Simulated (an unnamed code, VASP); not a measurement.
# Timings for Ag8I8: HSE06 and more

The system is a slab of composition Ag8I8. A run at the HSE06 level (16 atoms, 3×4×1 k mesh) needed 43 s in the unnamed code, on one NVIDIA GB300 GPU and 8 threads of an Arm Neoverse V2.

Cell: 16 atoms, edges of 7.454, 4.560 and 26.163 Å, angles of 90°. Single points with forces, populations and analysis of states, run with the unnamed code. Settings: a 3×4×1 k mesh; no spin polarisation. Each one ran with one NVIDIA GB300 GPU and 8 threads of an Arm Neoverse V2.
- r²SCAN (plane waves to 500 eV with PAW): 4.7 s; gap 2.04 eV, largest force 0.364 eV/Å
- HSE06 (plane waves to 420 eV with PAW): 43 s; gap 2.68 eV, largest force 0.370 eV/Å

No cost ratio is given, since the runs differ in settings.

The cell is the same as above. Single points with forces and stress, run with VASP 6.6.1. Settings: no spin polarisation. Each one ran with 1 MPI rank on an Intel Xeon.
- PBEsol (plane waves to 400 eV with PAW (Ag, I); 4×6×1 mesh): gap 1.49 eV, largest force 0.022 eV/Å
- r²SCAN (plane waves to 440 eV with PAW (Ag, I); 3×4×1 mesh): gap 2.01 eV, largest force 0.341 eV/Å

The HSE06 run was launched with `dft run in.yaml --threads 8 --pin off --max-ram 118750MiB --runs-dir r --events-out ev --progress --plain --backend cuda --devices 0,`.

Times are wall-clock times, each measured once on a shared host, where other jobs can slow it. Other jobs may have used the GPU too. The times of the unnamed code are those of a development build of December 2026. Gaps lie between the cell's highest filled and lowest empty level on the k mesh. The results hold for the settings shown, and need not be converged.
